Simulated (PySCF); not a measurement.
C8H12O2Si at 2 levels of theory: results, times and hardware

C8H12O2Si (SMILES C=C[Si](C=C)(C=C)OC(C)=O) has 23 atoms, and is taken here as neutral and with spin multiplicity 1. An NMR calculation at the B3LYP/pcSseg-1 level (254 basis functions) needed 2.6 min in PySCF, on 1 thread of an Intel Xeon at 2.5 GHz. Every run below took under five minutes.

Neighbour distances include: Si–O 1.72 Å, Si–C 1.86 Å, C–O 1.20 to 1.34 Å, C–C 1.34 to 1.50 Å. NMR calculations, computed with PySCF 2.14.0 (with in-house routines). Settings: pcSseg-1 (254 functions); density fitting. Hardware for each run: 1 thread of an Intel Xeon at 2.5 GHz.

Method  Mean C shielding (ppm)  Mean H shielding (ppm)  HOMO–LUMO gap (eV)  Wall time  Notes
B3LYP   47.0                    26.19                   6.49                2.6 min
PBE0    52.2                    25.97                   6.93                3.7 min    also field gradients and fields on a grid

No ratio is drawn from the two times, since the runs differ in settings.

Times are wall-clock times, each measured once on a shared host, where other jobs can slow it. Results belong to these settings; their convergence is not shown here.
